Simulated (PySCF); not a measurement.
# C3H12AlO2Si: results and run times by method

C3H12AlO2Si (SMILES C[Si](C)(C)[O][AlH2-][OH]) has 19 atoms, and is taken here with a charge of −1 and with spin multiplicity 1. A run at the ωB97X-D3(BJ)/ma-def2-SVP level (194 basis functions) needed 14 s in PySCF, on 1 thread of an Intel Xeon Platinum 8375C (Ice Lake). Every run below took under a minute.

Neighbour distances include: Si–O 1.62 Å, Al–O 1.79 to 1.80 Å, Si–C 1.89 Å, Al–H 1.63 to 1.65 Å. Single points, run with PySCF 2.14.0 (with in-house routines). Settings: density fitting. Each run used 1 thread of an Intel Xeon Platinum 8375C (Ice Lake).
- M06-2X (def2-SV(P), 130 functions): 13 s; energy −803.57231 hartree, HOMO–LUMO gap 8.69 eV
- ωB97X-D3(BJ) (ma-def2-SVP, 194 functions): 14 s; energy −803.95666 hartree, HOMO–LUMO gap 8.58 eV

No cost ratio is given, since the runs differ in settings.

Each time is the wall time of a single run on a shared host, where other jobs can slow it. Results belong to these settings; their convergence is not shown here.
